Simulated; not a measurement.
# C5H12O: results and run times by method

C5H12O (SMILES CC(C)(C)CO) has 18 atoms, and is taken here as neutral and with spin multiplicity 3, which need not be its ground state. A run at the B3LYP/6-31G* level (114 basis functions) needed 40 s, on 1 thread of an AMD EPYC 7R43 (Zen 3). Every run below took under a minute.

Neighbour distances: C–O 1.41 Å, C–C 1.52 to 1.53 Å, O–H 0.96 Å, C–H 1.09 to 1.10 Å. Single points, computed with an electronic-structure code. Settings: unrestricted. Each one ran with 1 thread of an AMD EPYC 7R43 (Zen 3).
- HF (3-21G, 78 functions): 4.2 s; energy −269.40933 hartree
- B3LYP (6-31G*, 114 functions): 40 s; energy −272.70318 hartree

No ratio is drawn from the two times, since the runs differ in settings.

The B3LYP/6-31G* run was launched with `dft run in.yaml --threads 1 --pin off --max-ram 3480MiB --events-out events.jsonl --progress --plain --runs-dir runs`.

Each time is the wall time of a single run on a host shared with other jobs, which makes it rough. The program was a development build of December 2026, and later builds may differ in speed. Unless noted, its times include a search for a lower state from other starts. Results belong to these settings; their convergence is not shown here.
